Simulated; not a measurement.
# CHSSi: results and run times by method

CHSSi has 4 atoms, and is taken here with a charge of +1 and with spin multiplicity 1. A run at the CCSD(T)/def2-TZVPP level (129 basis functions) took 5.5 s, on 2 threads of an Arm Neoverse V1. Every run below took under ten seconds.

Neighbour distances: C–S 1.50 Å, Si–C 1.91 Å, Si–H 1.52 Å. Single points, computed with an electronic-structure code. Settings: def2-TZVPP (129 functions). Hardware for each run: 2 threads of an Arm Neoverse V1.

| Method | Energy (hartree) | Correlation energy (hartree) | HOMO–LUMO gap (eV) | Wall time | Notes |
| --- | --- | --- | --- | --- | --- |
| PBE-D4 | −725.67549 | – | – | 2.2 s |  |
| r²SCAN-D4 | −725.95365 | – | – | 2.8 s |  |
| B3LYP-D4 | −726.07966 | – | – | 1.5 s |  |
| PBE0-D4 | −725.72294 | – | 3.26 | 1.4 s |  |
| ωB97M-V | −725.98655 | – | – | 4.7 s |  |
| CCSD(T) | −725.03538 | −0.45383 | – | 5.5 s | 11 frozen orbitals |

At the same numerical settings on the same kind of machine, r²SCAN-D4 took about 1.2 times as long as PBE-D4, ωB97M-V about 2.1 times and CCSD(T) about 2.5 times.

The CCSD(T) run was launched with `dft run in.yaml --threads 2 --pin off --events-out ev --progress --plain --max-ram 4352MiB`.

Each time is the wall time of a single run on a host shared with other jobs, which makes it rough. The times of the program are those of a development build of December 2026. Unless noted, its times include a search for a lower state from other starts. The results hold for the settings shown, and need not be converged.
